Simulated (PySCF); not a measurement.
# The cost of calculations on TlF4

TlF4 has 5 atoms, and is taken here with a charge of −1 and with spin multiplicity 1. A run at the M06-L level (82 basis functions) finished in 3.6 s in PySCF, on 2 threads of an Arm Neoverse V1, building on an earlier run. Every run below took under ten seconds.

Neighbour distances: Tl–F 2.07 Å. Single points with forces, run with PySCF 2.14.0. Settings: Tl def2-SVP with ECP60, F def2-SVP (82 functions); density fitting; started from an earlier run. Each run used 2 threads of an Arm Neoverse V1.

| Method | Energy (hartree) | HOMO–LUMO gap (eV) | Wall time |
| --- | --- | --- | --- |
| BP86 | −571.80712 | 3.93 | 2.8 s |
| M06-L | −571.73920 | 4.60 | 3.6 s |

No cost ratio is given, because of a start from an earlier run.

The M06-L run was launched with `OMP_NUM_THREADS=2 python run.py`.

Times are wall-clock times, each measured once on a host shared with other jobs, which makes it rough. The results hold for the settings shown, and need not be converged.
